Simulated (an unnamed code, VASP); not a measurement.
# Timings for Ti3Ag: r²SCAN

The system is a crystal of composition Ti3Ag. A relaxation of cell and atoms at the r²SCAN level (4 atoms, 6×6×6 k mesh) finished in 38 s in the unnamed code, on 1 thread of an Intel Xeon Platinum 8488C (Sapphire Rapids).

Starting cell: 4 atoms, space group Pm-3m, edges of 4.192, 4.192 and 4.187 Å, angles of 90°, 18.40 Å³ per atom. Relaxation of cell and atoms, computed with the unnamed code. Settings: plane waves to 500 eV with PAW; a 6×6×6 k mesh; no spin polarisation. r²SCAN took 38 s on 1 thread of an Intel Xeon Platinum 8488C (Sapphire Rapids). Result: relaxed volume 16.97 Å³/atom, no gap.

Another cell: 4 atoms, space group Pm-3m, edges of 4.037, 4.037 and 4.036 Å, angles of 90°, 16.45 Å³ per atom. Single point with forces, stress and fields on a grid, run with VASP 6.6.1. Settings: plane waves to 500 eV with PAW (Ag, Ti_sv); a 9×9×9 k mesh; no spin polarisation; RPBE. Result: no gap, pressure 8.8 GPa.

The r²SCAN run was launched with `dft run input.yaml --threads 1 --pin off --max-ram 2560MiB --backend cpu --events-out ev --progress --plain --runs-dir out`.

Times are wall-clock times, each measured once on a host shared with other jobs, which makes it rough. The times of the unnamed code are those of a development build of December 2026. The results hold for the settings shown, and need not be converged.
